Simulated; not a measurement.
# Timings for AlBGeH: PBE, CCSDT(Q) and more

AlBGeH has 4 atoms, and is taken here with a charge of +1 and with spin multiplicity 1. A run at the CCSDT(Q)/cc-pVDZ level (64 basis functions) finished in 17 s, on 1 thread of an Arm Neoverse V1.

Neighbour distances: Al–Ge 2.51 Å, B–Ge 1.89 Å, Al–B 2.02 Å, Al–H 1.58 Å. Single points, computed with an electronic-structure code. Settings: cc-pVDZ (64 functions). Each run used 1 thread of an Arm Neoverse V1.

| Method | Energy (hartree) | Correlation energy (hartree) | Wall time | Notes |
| --- | --- | --- | --- | --- |
| PBE | −2343.95249 | – | 24 s | unrestricted |
| B97M-V | −2344.00428 | – | 2.0 min | unrestricted |
| r²SCAN | −2344.38505 | – | 69 s | unrestricted; also forces |
| HF | −2342.13911 | – | 11 s | unrestricted |
| B3LYP | −2344.50661 | – | 26 s | unrestricted |
| PBE0 | −2344.02767 | – | 24 s | unrestricted; also forces |
| r²SCANh | −2344.37409 | – | 63 s | unrestricted |
| B2PLYP | −2343.87208 | – | 28 s | 20 frozen orbitals; unrestricted |
| MP2 | −2342.30435 | −0.16524 | 15 s | 20 frozen orbitals; unrestricted |
| RPA@PBE | −2342.46405 | −0.36872 | 30 s | 20 frozen orbitals; unrestricted |
| MRCISD+Q(8,8) | −2342.36565 | – | 25 s | frozen core |
| CCSD(T) | −2342.36400 | −0.26114 | 8.0 s | 20 frozen orbitals; also forces |
| CCSDT(Q) | −2342.36715 | −0.26428 | 17 s | 20 frozen orbitals |

On like hardware and at like settings, CCSDT(Q) took about 0.66 times as long as MRCISD+Q(8,8). A ratio under one can come from fewer iterations or a quieter host. No ratio to MRCISD+Q(8,8) is drawn for CCSD(T), since the runs differ in settings. ⟨S²⟩ of the unrestricted determinant reaches 1.17, against 0.00 for a pure spin state. CCSDT(Q) lies 3.15 millihartree below CCSD(T). The T1 diagnostic reaches 0.054, so coupled cluster is less dependable here than usual.

The CCSDT(Q) run was launched with `dft run in.yaml --threads 1 --pin off --events-out ev --progress --plain --max-ram 2393MiB`.

Times are wall-clock times, each measured once on a shared host, where other jobs can slow it. The program was a development build of December 2026, and later builds may differ in speed. Unless noted, its times include a search for a lower state from other starts. Results belong to these settings; their convergence is not shown here.
